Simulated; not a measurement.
# What PBE and CCSD(T) cost for CH3OS

CH3OS has 6 atoms, and is taken here with a charge of +1 and with spin multiplicity 1. A run at the CCSD(T)/def2-TZVPP level (146 basis functions) took 9.5 s, on 2 threads of an AMD EPYC 9B14.

Neighbour distances include: S–O 1.78 Å, C–S 1.76 Å, C–O 1.48 Å, O–H 0.98 Å. Single points, computed with an electronic-structure code. Settings: def2-TZVPP (146 functions). Each one ran with 2 threads of an AMD EPYC 9B14.
- PBE-D4: 0.75 s; energy −512.70387 hartree
- r²SCAN-D4: 1.4 s; energy −512.90724 hartree
- B3LYP-D4: 1.1 s; energy −513.01878 hartree
- PBE0-D4: 1.1 s; energy −512.73320 hartree, HOMO–LUMO gap 4.71 eV
- ωB97M-V: 2.8 s; energy −512.93607 hartree
- CCSD(T) (7 frozen orbitals): 9.5 s; energy −512.31324 hartree, correlation energy −0.61822 hartree

At the same numerical settings on the same kind of machine, ωB97M-V took about 1.9 times as long as r²SCAN-D4, and CCSD(T) about 6.6 times.

The CCSD(T) run was launched with `dft run in.yaml --threads 2 --pin off --events-out ev --progress --plain --max-ram 4352MiB`.

Each time is the wall time of a single run on a host shared with other jobs, which makes it rough. The program was a development build of December 2026, and later builds may differ in speed. Unless noted, its times include a search for a lower state from other starts. The results hold for the settings shown, and need not be converged.
